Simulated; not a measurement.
# CH4Al2O: results and run times by method

CH4Al2O has 8 atoms, and is taken here as neutral and with spin multiplicity 1. A run at the CCSD(T)/def2-TZVPP level (202 basis functions) needed 57 s, on 2 threads of an Arm Neoverse V2. Every run below took under a minute.

Neighbour distances include: Al–Al 2.87 Å, Al–O 2.00 Å, Al–C 1.78 to 1.83 Å, Al–H 1.58 to 1.59 Å. Single points, computed with an electronic-structure code. Settings: def2-TZVPP (202 functions). Hardware for each run: 2 threads of an Arm Neoverse V2.
- PBE-D4: 2.4 s; energy −600.15748 hartree
- r²SCAN-D4: 5.5 s; energy −600.44303 hartree
- B3LYP-D4: 3.3 s; energy −600.61187 hartree
- PBE0-D4: 3.5 s; energy −600.19792 hartree, HOMO–LUMO gap 4.30 eV
- ωB97M-V: 11 s; energy −600.47563 hartree
- CCSD(T) (12 frozen orbitals): 57 s; energy −599.47046 hartree, correlation energy −0.63493 hartree

With matching settings and hardware, r²SCAN-D4 took about 2.3 times as long as PBE-D4, ωB97M-V about 4.6 times and CCSD(T) about 24 times.

The CCSD(T) run was launched with `dft run in.yaml --threads 2 --pin off --events-out ev --progress --plain --max-ram 4352MiB`.

Times are wall-clock times, each measured once on a shared host, where other jobs can slow it. The program was a development build of December 2026, and later builds may differ in speed. Unless noted, its times include a search for a lower state from other starts. The results hold for the settings shown, and need not be converged.
